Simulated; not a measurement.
# What r²SCAN and CCSD(T) cost for NaSiHSO

NaSiHSO has 5 atoms, and is taken here as neutral and with spin multiplicity 1. A run at the CCSD(T)/def2-TZVPP level (161 basis functions) took 90 s, on 1 thread of an Intel Xeon at 2.5 GHz (Skylake/Cascade Lake). Every run below took under five minutes.

Neighbour distances include: Si–S 2.07 Å, Na–S 2.59 Å, Na–Si 3.07 Å, Si–O 1.79 Å. Single points, computed with an electronic-structure code. Hardware for each run: 1 thread of an Intel Xeon at 2.5 GHz (Skylake/Cascade Lake).
- PBE0 (def2-TZVPD, 173 functions; also forces): 19 s; energy −925.53346 hartree, HOMO–LUMO gap 4.40 eV, dipole 7.68 D
- CCSD(T) (def2-TZVPP, 161 functions; 12 frozen orbitals): 90 s; energy −924.68000 hartree, correlation energy −0.74814 hartree

No ratio is drawn from the two times, since the runs differ in settings.

Another geometry was used too. Neighbour distances include: Si–S 2.05 Å, Na–S 2.50 Å, Na–Si 2.83 Å, Si–O 1.70 Å. Single point, computed with an electronic-structure code. Settings: def2-SVP (70 functions); no search from other starts. r²SCAN-D4 took 3.6 s on 1 thread of an Intel Xeon at 2.5 GHz (Skylake/Cascade Lake). Result: energy −925.46128 hartree.

The CCSD(T)/def2-TZVPP run was launched with `dft run input.yaml --threads 1 --pin off --max-ram 2610MiB --events-out events.jsonl --progress --plain --runs-dir runs`.

Times are wall-clock times, each measured once on a shared host, where other jobs can slow it. The program was a development build of December 2026, and later builds may differ in speed. Unless noted, its times include a search for a lower state from other starts. The results hold for the settings shown, and need not be converged.
